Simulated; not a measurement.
# GaB2H4F at 11 levels of theory: results, times and hardware

GaB2H4F (SMILES [BH2][Ga]([BH2])[F]) has 8 atoms, and is taken here as neutral and with spin multiplicity 1. A run at the CCSD(T)/def2-TZVPP level (197 basis functions) needed 2.1 min, on 2 threads of an Intel Xeon at 2.7 GHz.

Neighbour distances: Ga–F 1.78 Å, Ga–B 2.09 Å, B–H 1.20 Å. Single points, computed with an electronic-structure code. Each one ran with 2 threads of an Intel Xeon at 2.7 GHz.

| Method | Basis | Energy (hartree) | Correlation energy (hartree) | HOMO–LUMO gap (eV) | Dipole (D) | Wall time | Notes |
| --- | --- | --- | --- | --- | --- | --- | --- |
| LDA | def2-TZVPP (197 functions) | −2072.53725 | – | 2.13 | – | 1.8 s |  |
| revPBE-D4 | def2-TZVPP (197 functions) | −2076.64088 | – | 2.37 | – | 3.1 s |  |
| B97M-V | def2-TZVPP (197 functions) | −2076.43452 | – | 2.86 | – | 11 s |  |
| r²SCAN-D4 | def2-TZVPP (197 functions) | −2076.72810 | – | 2.87 | 2.53 | 7.0 s | also forces |
| HSE06-D4 | def2-TZVPP (197 functions) | −2076.38532 | – | 3.67 | – | 6.0 s |  |
| PBE0-D4 | def2-TZVPP (197 functions) | −2076.39453 | – | 4.45 | – | 4.0 s |  |
| r²SCAN0-D4 | def2-TZVPP (197 functions) | −2076.68720 | – | 4.78 | – | 6.0 s |  |
| PBE-QIDH | def2-TZVPP (197 functions) | −2076.03358 | – | – | – | 8.0 s | 12 frozen orbitals |
| MP2 | def2-QZVPP (380 functions) | −2075.41911 | −0.95313 | – | – | 40 s | 12 frozen orbitals |
| RPA@PBE | def2-TZVPP (197 functions) | −2075.46594 | −1.11046 | – | – | 9.1 s | 12 frozen orbitals |
| CCSD(T) | def2-TZVPP (197 functions) | −2075.14074 | −0.72224 | – | – | 2.1 min | 12 frozen orbitals |

At the same numerical settings on the same kind of machine, PBE-QIDH/def2-TZVPP took about 4.5 times as long as LDA/def2-TZVPP, RPA@PBE/def2-TZVPP about 5.0 times and CCSD(T)/def2-TZVPP about 69 times. No ratio to LDA/def2-TZVPP is drawn for r²SCAN-D4/def2-TZVPP or MP2/def2-QZVPP, since the runs differ in settings.

The CCSD(T)/def2-TZVPP run was launched with `dft run in.yaml --threads 2 --pin off --events-out ev --progress --plain --max-ram 4352MiB`.

Times are wall-clock times, each measured once on a shared host, where other jobs can slow it. The times of the program are those of a development build of December 2026. Unless noted, its times include a search for a lower state from other starts. The results hold for the settings shown, and need not be converged.
